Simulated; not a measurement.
# The cost of calculations on C3H6CuN

C3H6CuN (SMILES CC#[N+][Cu-][CH3]) has 11 atoms, and is taken here as neutral and with spin multiplicity 1. A run at the CCSD(T)/def2-TZVPP level (272 basis functions) took 9.5 s, on one NVIDIA H100 GPU and 2 threads of an AMD EPYC 7R13 (Zen 3). Every run below took under a minute.

Neighbour distances include: Cu–N 1.87 Å, Cu–C 1.91 Å, C–N 1.15 Å, C–C 1.44 Å. Single points, run with an electronic-structure code.

| Method | Basis | Energy (hartree) | Correlation energy (hartree) | HOMO–LUMO gap (eV) | Dipole (D) | Wall time | Hardware | Notes |
| --- | --- | --- | --- | --- | --- | --- | --- | --- |
| BLYP-D4 | def2-TZVPP (272 functions) | −1813.32887 | – | 3.06 | – | 5.5 s | 1 × NVIDIA H100 + 2 threads, AMD EPYC 7R13 (Zen 3) |  |
| revPBE-D4 | def2-TZVPP (272 functions) | −1813.15707 | – | 3.04 | – | 11 s | 1 × NVIDIA H100 + 2 threads, AMD EPYC 7R13 (Zen 3) |  |
| B97M-V | def2-TZVPP (272 functions) | −1812.93471 | – | 3.31 | – | 11 s | 1 × NVIDIA H100 + 2 threads, AMD EPYC 7R13 (Zen 3) |  |
| r²SCAN-D4 | def2-TZVPP (272 functions) | −1813.16554 | – | 3.29 | 8.22 | 11 s | 1 × NVIDIA H100 + 2 threads, AMD EPYC 7R13 (Zen 3) | also forces |
| HSE06-D4 | def2-TZVPP (272 functions) | −1812.80746 | – | 4.13 | – | 6.0 s | 1 × NVIDIA H100 + 2 threads, AMD EPYC 7R13 (Zen 3) |  |
| PBE0-D4 | def2-TZVPP (272 functions) | −1812.82093 | – | 4.92 | – | 8.5 s | 1 × NVIDIA H100 + 2 threads, AMD EPYC 7R13 (Zen 3) |  |
| ωB97X-V | def2-TZVPP (272 functions) | −1813.05596 | – | 9.41 | – | 10 s | 1 × NVIDIA H100 + 2 threads, AMD EPYC 7R13 (Zen 3) |  |
| B2PLYP | def2-TZVPP (272 functions) | −1812.85317 | – | – | – | 9.5 s | 1 × NVIDIA H100 + 2 threads, AMD EPYC 7R13 (Zen 3) | 13 frozen orbitals |
| MP2 | def2-QZVPP (508 functions) | −1811.90303 | −1.33050 | – | – | 12 s | 1 × NVIDIA H100 + 2 threads, AMD EPYC 7R13 (Zen 3) | 13 frozen orbitals |
| RPA@PBE | def2-TZVPP (272 functions) | −1812.24229 | −1.81063 | – | – | 14 s | 1 × NVIDIA H100 + 2 threads, AMD EPYC 7R13 (Zen 3) | 13 frozen orbitals |
| CCSD(T) | def2-SVP (117 functions) | −1811.04698 | −0.94794 | – | – | 13 s | 2 threads, AMD EPYC 7R13 (Zen 3) | 13 frozen orbitals |
| CCSD(T) | def2-TZVPP (272 functions) | −1811.78149 | −1.25665 | – | – | 9.5 s | 1 × NVIDIA H100 + 2 threads, AMD EPYC 7R13 (Zen 3) | 13 frozen orbitals |

No ratio to BLYP-D4/def2-TZVPP is drawn for the higher levels, because of different hardware or settings or a GPU on a shared host.

The CCSD(T)/def2-TZVPP run was launched with `dft run in.yaml --threads 2 --pin off --events-out ev --progress --plain --max-ram 32768MiB --backend cuda --devices 0, --max-vram 18GiB`.

Each time is the wall time of a single run on a shared host, where other jobs can slow it. Other jobs may have used the GPU too. The times of the program are those of a development build of December 2026. Unless noted, its times include a search for a lower state from other starts. The results hold for the settings shown, and need not be converged.
